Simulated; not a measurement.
Si5Cl3: results and run times by method

Si5Cl3 has 8 atoms, and is taken here with a charge of −1 and with spin multiplicity 1. A run at the CCSD(T)/def2-SVPD level (201 basis functions) took 54 s, on 4 threads of an Intel Xeon Platinum 8488C (Sapphire Rapids), building on an earlier run. Every run below took under a minute.

Neighbour distances: Si–Cl 2.12 to 2.17 Å, Si–Si 2.31 to 2.49 Å. Single points, computed with an electronic-structure code. Settings: no search from other starts. Hardware for each run: 4 threads of an Intel Xeon Platinum 8488C (Sapphire Rapids).

Method     Basis                       Energy (hartree)  Correlation energy (hartree)  HOMO–LUMO gap (eV)  Wall time  Notes
PBE-D4     def2-SVPD (201 functions)   −2826.17131       –                             2.65                3.1 s      started from an earlier run
r²SCAN-D4  def2-TZVPD (353 functions)  −2828.16913       –                             2.92                13 s       started from an earlier run; also forces
HF         6-31G (104 functions)       −2822.91008       –                             8.36                1.3 s
B3LYP-D4   6-31G (104 functions)       −2828.09193       –                             3.76                2.0 s
PBE0-D4    def2-SVPD (201 functions)   −2826.39845       –                             4.15                6.5 s      started from an earlier run
RPA@PBE    def2-SVPD (201 functions)   −2823.84856       −1.50440                      –                   7.0 s      40 frozen orbitals; started from an earlier run
CCSD(T)    def2-SVPD (201 functions)   −2823.46299       −1.04296                      –                   54 s       40 frozen orbitals; started from an earlier run

At the same numerical settings on the same kind of machine, B3LYP-D4/6-31G took about 1.5 times as long as HF/6-31G. No ratio to HF/6-31G is drawn for PBE0-D4/def2-SVPD, RPA@PBE/def2-SVPD or CCSD(T)/def2-SVPD, since the runs differ in settings.

The CCSD(T)/def2-SVPD run was launched with:
    dft run in.yaml --threads 4 --pin off --events-out ev --progress --plain --max-ram 4787MiB

Each time is the wall time of a single run on a host shared with other jobs, which makes it rough. The times of the program are those of a development build of December 2026. The results hold for the settings shown, and need not be converged.
